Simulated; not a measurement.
# Li2O at 2 levels of theory: results, times and hardware

The system is a crystal of composition Li2O. A relaxation of cell and atoms at the r²SCAN+rVV10 level (9 atoms, 8×6×6 k mesh) took 91 s, on 4 threads of an Intel Xeon Platinum 8259CL (Cascade Lake). Every run below took under five minutes.

Starting cell: 9 atoms, space group P-62m, edges of 3.021, 5.084 and 5.084 Å, angles of 60°, 90° and 90°, 7.51 Å³ per atom. Relaxation of cell and atoms, run with an electronic-structure code. Settings: plane waves to 500 eV with PAW; an 8×6×6 k mesh; no spin polarisation. r²SCAN+rVV10 took 91 s on 4 threads of an Intel Xeon Platinum 8259CL (Cascade Lake). Result: relaxed volume 7.42 Å³/atom, gap 6.16 eV.

Starting cell: 9 atoms, edges of 3.160, 5.253 and 5.253 Å, angles of 60.1°, 90° and 90°, 8.40 Å³ per atom. Relaxation of cell and atoms, computed with an electronic-structure code. Settings: plane waves to 420 eV with PAW; a 6×6×6 k mesh; no spin polarisation. PBEsol took 36 s on 4 threads of an Intel Xeon Platinum 8259CL (Cascade Lake). Result: relaxed volume 7.51 Å³/atom, gap 5.23 eV.

The r²SCAN+rVV10 run was launched with `dft run input.yaml --threads 4 --pin off --max-ram 4608MiB --backend cpu --events-out ev --progress --plain --runs-dir out`.

Times are wall-clock times, each measured once on a host shared with other jobs, which makes it rough. The program was a development build of December 2026, and later builds may differ in speed. Gaps are read on the k mesh, which can miss the band edges. Results belong to these settings; their convergence is not shown here.
